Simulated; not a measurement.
# CLiOSi: results and run times by method

CLiOSi (SMILES [O-][Si]1=[C+][Li-]1) has 4 atoms, and is taken here with a charge of −1 and with spin multiplicity 3, which need not be its ground state. A run at the CCSD(T)/def2-TZVPPD level (147 basis functions) took 36 s, on 2 threads of an Arm Neoverse V2. Every run below took under a minute.

Neighbour distances: Si–O 1.54 Å, Si–C 1.75 Å, Li–Si 2.84 Å, Li–C 2.01 Å. Single point, run with an electronic-structure code. Settings: def2-TZVPPD (147 functions); unrestricted. CCSD(T) (7 frozen orbitals) took 36 s on 2 threads of an Arm Neoverse V2. Result: energy −409.64133 hartree, correlation energy −0.56365 hartree.

⟨S²⟩ of the unrestricted determinant reaches 2.45, against 2.00 for a pure spin state. The T1 diagnostic reaches 0.074, so coupled cluster is less dependable here than usual.

Another geometry was used too. Neighbour distances: Si–O 1.55 Å, Si–C 1.74 Å, Li–Si 2.67 Å, Li–C 1.88 Å. Single point, computed with an electronic-structure code. Settings: def2-SVPD (79 functions); unrestricted; no search from other starts. r²SCAN-D4 took 2.5 s on 2 threads of an Arm Neoverse V2. Result: energy −409.98975 hartree.

The CCSD(T)/def2-TZVPPD run was launched with `dft run input.yaml --threads 2 --pin off --max-ram 4350MiB --events-out events.jsonl --progress --plain --runs-dir runs`.

Times are wall-clock times, each measured once on a host shared with other jobs, which makes it rough. The program was a development build of December 2026, and later builds may differ in speed. Unless noted, its times include a search for a lower state from other starts. The results hold for the settings shown, and need not be converged.
